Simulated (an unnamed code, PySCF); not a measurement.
CH8O2Si2 at 15 levels of theory: results, times and hardware

CH8O2Si2 (SMILES CO[SiH2]O[SiH3]) has 13 atoms, and is taken here as neutral and with spin multiplicity 1. A run at the CCSD(T)/def2-TZVPP level (289 basis functions) finished in 5.0 min in the unnamed code, on 4 threads of an Arm Neoverse V1.

Neighbour distances: Si–O 1.63 to 1.64 Å, C–O 1.41 Å, Si–H 1.48 to 1.49 Å, C–H 1.09 to 1.10 Å. Single points, computed with the unnamed code. Each one ran with 4 threads of an Arm Neoverse V1.

Method      Basis                       Energy (hartree)  Correlation energy (hartree)  HOMO–LUMO gap (eV)  Dipole (D)  Wall time  Notes
BLYP-D4     def2-TZVPP (289 functions)  −772.52863        –                             6.23                –           2.4 s
revPBE-D4   def2-TZVPP (289 functions)  −772.40034        –                             6.26                –           2.4 s
B97M-V      def2-TZVPP (289 functions)  −772.37681        –                             6.80                –           13 s
r²SCAN-D4   def2-TZVPP (289 functions)  −772.41865        –                             6.93                1.00        6.5 s      also forces
HSE06-D4    def2-TZVPP (289 functions)  −772.09172        –                             7.81                –           4.7 s
PBE0-D4     def2-TZVPP (289 functions)  −772.11521        –                             8.59                –           4.0 s
r²SCANh-D4  def2-TZVPP (289 functions)  −772.40603        –                             7.80                –           7.5 s
PBE-QIDH    def2-TZVPP (289 functions)  −771.92013        –                             –                   –           8.0 s      13 frozen orbitals
MP2         def2-QZVPP (551 functions)  −771.35053        −0.96102                      –                   –           33 s       13 frozen orbitals
RPA@PBE     def2-TZVPP (289 functions)  −771.79470        −1.50469                      –                   –           7.0 s      13 frozen orbitals
CCSD(T)     def2-TZVPP (289 functions)  −771.33613        −0.97559                      –                   –           5.0 min    13 frozen orbitals

On like hardware and at like settings, PBE-QIDH/def2-TZVPP took about 3.4 times as long as BLYP-D4/def2-TZVPP, RPA@PBE/def2-TZVPP about 3.0 times and CCSD(T)/def2-TZVPP about 130 times. No ratio to BLYP-D4/def2-TZVPP is drawn for r²SCAN-D4/def2-TZVPP or MP2/def2-QZVPP, since the runs differ in settings.

Another geometry was used too. Neighbour distances: Si–O 1.63 to 1.88 Å, C–O 1.41 Å, Si–H 1.48 to 1.49 Å, C–H 1.09 to 1.10 Å. The geometry need not be a minimum. Single points, computed with PySCF 2.14.0. Settings: cc-pVDZ (118 functions).

Method  Energy (hartree)  HOMO–LUMO gap (eV)  Dipole (D)  Notes
BLYP    −772.34466        5.27                1.70
r²SCAN  −772.26524        5.94                1.76
PBE0    −771.95986        7.75                1.79
B2PLYP  −771.98683        –                   –           13 frozen orbitals

The CCSD(T)/def2-TZVPP run was launched with:
    dft run in.yaml --threads 4 --pin off --events-out ev --progress --plain --max-ram 10444MiB

Times are wall-clock times, each measured once on a host shared with other jobs, which makes it rough. The times of the unnamed code are those of a development build of December 2026. Unless noted, its times include a search for a lower state from other starts. The results hold for the settings shown, and need not be converged.
